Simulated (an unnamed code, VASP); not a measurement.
# How long does r²SCAN take for Mg2LaPd?

The system is a periodic cell of composition Mg2LaPd. A run at the r²SCAN level (32 atoms, 3×3×2 shifted k mesh) took 1.7 h in VASP, with 1 MPI rank on an Intel Xeon.

Cell: 32 atoms, space group Cmcm, edges of 8.708, 9.392 and 10.492 Å, angles of 90°, 90° and 117.6°, 23.76 Å³ per atom. Single point with forces and stress, computed with VASP 6.6.1. Settings: plane waves to 660 eV with PAW (La, Mg, Pd); a 3×3×2 shifted k mesh; no spin polarisation. r²SCAN took 1.7 h with 1 MPI rank on an Intel Xeon. Result: no gap, pressure −0.1 GPa, largest force 0.033 eV/Å.

The time of r²SCAN includes a first step with PBE, which took 32 min.

Another cell: 32 atoms, space group Cmcm, edges of 8.717, 9.418 and 10.538 Å, angles of 90°, 90° and 117.6°, 23.96 Å³ per atom. Single point with forces and stress, computed with the unnamed code. Settings: plane waves to 420 eV with PAW; a 3×3×2 shifted k mesh; no spin polarisation; PBE. Result: no gap, pressure 0.0 GPa, largest force 0.050 eV/Å.

Each step of the r²SCAN run was launched with `mpirun -np 1 vasp_std > vasp.out`.

Times are wall-clock times, each measured once on a shared host, where other jobs can slow it. Results belong to these settings; their convergence is not shown here.
